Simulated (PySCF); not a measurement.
# The cost of calculations on C3H10AlN

C3H10AlN (SMILES [NH3+][AlH2-][CH]1CC1) has 15 atoms, and is taken here as neutral and with spin multiplicity 1. An NMR calculation at the B3LYP/pcSseg-1 level (142 basis functions) took 17 s in PySCF, on 1 thread of an Arm Neoverse N1. Every run below took under a minute.

Neighbour distances include: Al–N 2.07 Å, Al–C 1.97 Å, C–C 1.49 to 1.52 Å, Al–H 1.61 Å. NMR calculations, computed with PySCF 2.14.0 (with in-house routines). Settings: pcSseg-1 (142 functions); density fitting.
- OPBE: 26 s on 1 thread of an Arm Neoverse N1; mean C shielding 185.4 ppm, mean H shielding 29.93 ppm, HOMO–LUMO gap 4.96 eV
- PBE: 25 s on 1 thread of an Arm Neoverse N1; mean C shielding 181.0 ppm, mean H shielding 29.87 ppm, HOMO–LUMO gap 4.75 eV
- B3LYP: 17 s on 1 thread of an Arm Neoverse N1; mean C shielding 181.5 ppm, mean H shielding 30.11 ppm, HOMO–LUMO gap 6.28 eV
- PBE0: 12 s on 1 thread of an Arm Neoverse V1; mean C shielding 186.7 ppm, mean H shielding 29.97 ppm, HOMO–LUMO gap 6.84 eV

With matching settings and hardware, B3LYP took about 0.67 times as long as PBE. A ratio under one can come from fewer iterations or a quieter host. No ratio to PBE is drawn for PBE0, since the runs differ in hardware.

Times are wall-clock times, each measured once on a host shared with other jobs, which makes it rough. The results hold for the settings shown, and need not be converged.
